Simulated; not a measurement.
# Si3H5: results and run times by method

Si3H5 has 8 atoms, and is taken here as neutral and with spin multiplicity 4, which need not be its ground state. A run at the CCSD(T)/def2-TZVPP level (196 basis functions) finished in 3.1 min, on 4 threads of an AMD EPYC 7B13 (Zen 3), building on an earlier run.

Neighbour distances: Si–Si 2.31 to 2.33 Å, Si–H 1.49 Å. Single points, run with an electronic-structure code. Settings: unrestricted; no search from other starts. Each run used 4 threads of an AMD EPYC 7B13 (Zen 3).

| Method | Basis | Energy (hartree) | Correlation energy (hartree) | Wall time | Notes |
| --- | --- | --- | --- | --- | --- |
| PBE-D4 | def2-TZVP (141 functions) | −870.91956 | – | 1.2 s | started from an earlier run |
| revPBE-D4 | def2-TZVP (141 functions) | −871.21284 | – | 1.2 s | started from an earlier run |
| r²SCAN-D4 | def2-TZVP (141 functions) | −871.29175 | – | 2.7 s | started from an earlier run |
| HF | STO-3G (32 functions) | −859.58313 | – | 0.15 s |  |
| B3LYP-D4 | def2-TZVP (141 functions) | −871.44122 | – | 1.7 s | started from an earlier run |
| PBE0-D4 | def2-TZVP (141 functions) | −871.00688 | – | 1.6 s | started from an earlier run |
| ωB97M-V | def2-TZVP (141 functions) | −871.27387 | – | 4.5 s | started from an earlier run |
| MP2 | def2-TZVP (141 functions) | −869.92109 | −0.29179 | 1.1 s | 15 frozen orbitals; started from an earlier run |
| RPA@PBE | def2-TZVP (141 functions) | −870.20903 | −0.63029 | 1.8 s | 15 frozen orbitals; started from an earlier run |
| CCSD(T) | def2-TZVPP (196 functions) | −870.01435 | −0.38408 | 3.1 min | 15 frozen orbitals; started from an earlier run |

No ratio to PBE-D4/def2-TZVP is drawn for the higher levels, because of different settings or a start from an earlier run.

The CCSD(T)/def2-TZVPP run was launched with `dft run in.yaml --threads 4 --pin off --events-out ev --progress --plain --max-ram 3916MiB`.

Times are wall-clock times, each measured once on a host shared with other jobs, which makes it rough. The times of the program are those of a development build of December 2026. The results hold for the settings shown, and need not be converged.
